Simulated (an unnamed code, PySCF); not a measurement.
# The cost of calculations on C3H6F2O

C3H6F2O (SMILES CC(O)C(F)F) has 12 atoms, and is taken here as neutral and with spin multiplicity 1. A run at the CCSD(T)/def2-SVP level (114 basis functions) needed 15 s in the unnamed code, on 2 threads of an Intel Xeon at 2.7 GHz.

Neighbour distances include: C–F 1.35 to 1.36 Å, C–O 1.40 Å, C–C 1.53 to 1.54 Å, O–H 0.97 Å. NMR calculations, computed with PySCF 2.14.0 (with in-house routines). Settings: density fitting. Hardware for each run: 1 thread of an Arm Neoverse V1.

| Method | Basis | Mean C shielding (ppm) | Mean H shielding (ppm) | HOMO–LUMO gap (eV) | Notes |
| --- | --- | --- | --- | --- | --- |
| OLYP | pcSseg-1 (132 functions) | 110.5 | 29.29 | 6.75 |  |
| PBE0 | pcSseg-1 (132 functions) | 114.9 | 29.26 | 9.49 | also field gradients and fields on a grid |
| ωB97X-D | pcSseg-0 (66 functions) | 118.6 | 30.50 | 14.04 | continuum solvent, chloroform; also field gradients |

No ratio to OLYP/pcSseg-1 is drawn for PBE0/pcSseg-1 or ωB97X-D/pcSseg-0, since the runs differ in settings.

Another geometry was used too. Neighbour distances include: C–F 1.36 to 1.37 Å, C–O 1.41 Å, C–C 1.52 to 1.53 Å, O–H 0.97 Å. Single points, computed with the unnamed code. Each run used 2 threads of an Intel Xeon at 2.7 GHz.

| Method | Basis | Energy (hartree) | Correlation energy (hartree) | Wall time | Notes |
| --- | --- | --- | --- | --- | --- |
| MP2 | def2-TZVPP (270 functions) | −392.25392 | −1.24889 | 7.2 s | 6 frozen orbitals |
| CCSD(T) | def2-SVP (114 functions) | −391.57285 | −1.04070 | 15 s | 6 frozen orbitals |

No cost ratio is given, since the runs differ in settings.

Neighbour distances include: C–F 1.35 to 1.36 Å, C–O 1.40 Å, C–C 1.53 to 1.54 Å, O–H 0.97 Å. Single point, run with the unnamed code. Settings: def2-SVP (114 functions); no search from other starts. r²SCAN-D4 took 1.9 s on 2 threads of an Intel Xeon at 2.7 GHz. Result: energy −392.34608 hartree.

The CCSD(T)/def2-SVP run was launched with `dft run input.yaml --threads 2 --pin off --max-ram 4350MiB --events-out events.jsonl --progress --plain --runs-dir runs`.

Times are wall-clock times, each measured once on a host shared with other jobs, which makes it rough. The times of the unnamed code are those of a development build of December 2026. Unless noted, its times include a search for a lower state from other starts. The results hold for the settings shown, and need not be converged.
